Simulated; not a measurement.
# How long does RPA@PBE take for C9H7NO2Ru?

C9H7NO2Ru has 20 atoms, and is taken here as neutral and with spin multiplicity 1. A run at the RPA@PBE/def2-SVP level (234 basis functions) took 19 s, on 4 threads of an Arm Neoverse V2, building on an earlier run. Every run below took under a minute.

Neighbour distances include: Ru–C 1.86 to 2.28 Å, C–O 1.15 Å, C–N 1.17 Å, C–C 1.42 to 1.49 Å. Single points, computed with an electronic-structure code. Settings: no search from other starts; core potential; started from an earlier run. Each run used 4 threads of an Arm Neoverse V2.

| Method | Basis | Energy (hartree) | Correlation energy (hartree) | HOMO–LUMO gap (eV) | Wall time | Notes |
| --- | --- | --- | --- | --- | --- | --- |
| PBE-D4 | def2-SVP (234 functions) | −646.37235 | – | 3.65 | 6.5 s |  |
| r²SCAN-D4 | def2-TZVP (454 functions) | −647.36316 | – | 4.01 | 25 s |  |
| PBE0-D4 | def2-SVP (234 functions) | −646.32674 | – | 5.80 | 11 s |  |
| MP2 | def2-SVP (234 functions) | −644.98537 | −2.21446 | – | 10 s | 12 frozen orbitals |
| RPA@PBE | def2-SVP (234 functions) | −645.83749 | −3.20907 | – | 19 s | 12 frozen orbitals |

No ratio to PBE-D4/def2-SVP is drawn for the higher levels, because of different settings or a start from an earlier run.

The RPA@PBE/def2-SVP run was launched with `dft run in.yaml --threads 4 --pin off --events-out ev --progress --plain --max-ram 6963MiB`.

Each time is the wall time of a single run on a shared host, where other jobs can slow it. The times of the program are those of a development build of December 2026. Results belong to these settings; their convergence is not shown here.
